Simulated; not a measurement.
# What PBE and CCSDT(Q) cost for GeSiH4

GeSiH4 has 6 atoms, and is taken here as neutral and with spin multiplicity 5, which need not be its ground state. A run at the CCSDT(Q)/cc-pVDZ level (65 basis functions) took 55 s, on 1 thread of an Arm Neoverse V2.

Neighbour distances: Ge–Si 2.37 Å, Ge–H 1.55 Å, Si–H 1.48 to 1.49 Å. Single points, run with an electronic-structure code. Each run used 1 thread of an Arm Neoverse V2.

| Method | Basis | Energy (hartree) | Correlation energy (hartree) | Wall time | Notes |
| --- | --- | --- | --- | --- | --- |
| BLYP | cc-pVDZ (65 functions) | −2368.58998 | – | 12 s | unrestricted |
| PBE | cc-pVDZ (65 functions) | −2368.08021 | – | 9.0 s | unrestricted |
| r²SCAN | cc-pVDZ (65 functions) | −2368.51418 | – | 10 s | unrestricted |
| HF | cc-pVDZ (65 functions) | −2366.30733 | – | 2.4 s | unrestricted |
| B3LYP | cc-pVDZ (65 functions) | −2368.61562 | – | 3.4 s | unrestricted |
| PBE0 | cc-pVDZ (65 functions) | −2368.16497 | – | 3.5 s | unrestricted |
| ωB97M-V | cc-pVDZ (65 functions) | −2368.38525 | – | 18 s | unrestricted |
| B2PLYP | cc-pVDZ (65 functions) | −2367.98812 | – | 4.4 s | 19 frozen orbitals; unrestricted |
| MP2 | cc-pVDZ (65 functions) | −2366.46651 | −0.15918 | 6.0 s | 19 frozen orbitals; unrestricted |
| RPA@PBE | cc-pVDZ (65 functions) | −2366.62911 | −0.35838 | 12 s | 19 frozen orbitals; unrestricted |
| SC-NEVPT2(8,7) | 6-31G (50 functions) | −2383.92791 | – | 6.5 s | frozen core; restricted open-shell; density fitting; scalar-relativistic; also forces |
| CCSD(T) | cc-pVDZ (65 functions) | −2366.51451 | −0.20718 | 6.5 s | 19 frozen orbitals; unrestricted |
| CCSDT(Q) | cc-pVDZ (65 functions) | −2366.51623 | −0.20890 | 55 s | 19 frozen orbitals; unrestricted |

No ratio to PBE/cc-pVDZ is drawn for the higher levels, because of different settings or searches for a lower state. CCSDT(Q)/cc-pVDZ lies 1.72 millihartree below CCSD(T)/cc-pVDZ.

The CCSDT(Q)/cc-pVDZ run was launched with `dft run in.yaml --threads 1 --pin off --events-out ev --progress --plain --max-ram 2393MiB`.

Each time is the wall time of a single run on a host shared with other jobs, which makes it rough. The times of the program are those of a development build of December 2026. Unless noted, its times include a search for a lower state from other starts. Results belong to these settings; their convergence is not shown here.
